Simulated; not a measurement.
# Timings for C3H4F4O: r²SCAN50 and ωB97M-V

C3H4F4O (SMILES OC(CF)C(F)(F)F) has 12 atoms, and is taken here as neutral and with spin multiplicity 3, which need not be its ground state. A run at the ωB97M-V/ANO-RCC-VTZP level (296 basis functions) took 96 s, on 4 threads of an Arm Neoverse V2. Every run below took under five minutes.

Neighbour distances include: C–F 1.33 to 1.38 Å, C–O 1.39 Å, C–C 1.51 to 1.53 Å, O–H 0.96 Å. Single points with forces, run with an electronic-structure code. Settings: unrestricted. Hardware for each run: 4 threads of an Arm Neoverse V2.

| Method | Basis | Energy (hartree) | Dipole (D) | Wall time |
| --- | --- | --- | --- | --- |
| r²SCAN50 | 6-31G (80 functions) | −590.42508 | 3.91 | 6.0 s |
| ωB97M-V | ANO-RCC-VTZP (296 functions) | −591.60711 | 5.72 | 96 s |

No cost ratio is given, since the runs differ in settings.

The ωB97M-V/ANO-RCC-VTZP run was launched with `dft run in.yaml --threads 4 --pin off --events-out ev --progress --plain --max-ram 11315MiB`.

Each time is the wall time of a single run on a shared host, where other jobs can slow it. The program was a development build of December 2026, and later builds may differ in speed. Unless noted, its times include a search for a lower state from other starts. The results hold for the settings shown, and need not be converged.
